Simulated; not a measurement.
# The cost of calculations on CH2BFI

CH2BFI has 6 atoms, and is taken here with a charge of +1 and with spin multiplicity 3, which need not be its ground state. A run at the PBE0/def2-TZVPD level (191 basis functions) needed 30 s, on 1 thread of an Arm Neoverse V1. Every run below took under a minute.

Neighbour distances include: C–I 2.29 Å, B–I 2.24 Å, B–F 1.27 Å, B–C 1.50 Å. Single point, computed with an electronic-structure code. Settings: def2-TZVPD (191 functions); unrestricted; core potential. PBE0 took 30 s on 1 thread of an Arm Neoverse V1. Result: energy −461.20784 hartree.

Another geometry was used too. Neighbour distances include: C–I 2.23 Å, B–I 2.22 Å, B–F 1.25 Å, B–C 1.51 Å. Single point, computed with an electronic-structure code. Settings: def2-SVP (78 functions); unrestricted; no search from other starts; core potential. r²SCAN-D4 took 4.5 s on 1 thread of an Arm Neoverse V1. Result: energy −461.18965 hartree.

The PBE0/def2-TZVPD run was launched with `dft run input.yaml --threads 1 --pin off --max-ram 2610MiB --events-out events.jsonl --progress --plain --runs-dir runs`.

Each time is the wall time of a single run on a host shared with other jobs, which makes it rough. The program was a development build of December 2026, and later builds may differ in speed. Unless noted, its times include a search for a lower state from other starts. Results belong to these settings; their convergence is not shown here.
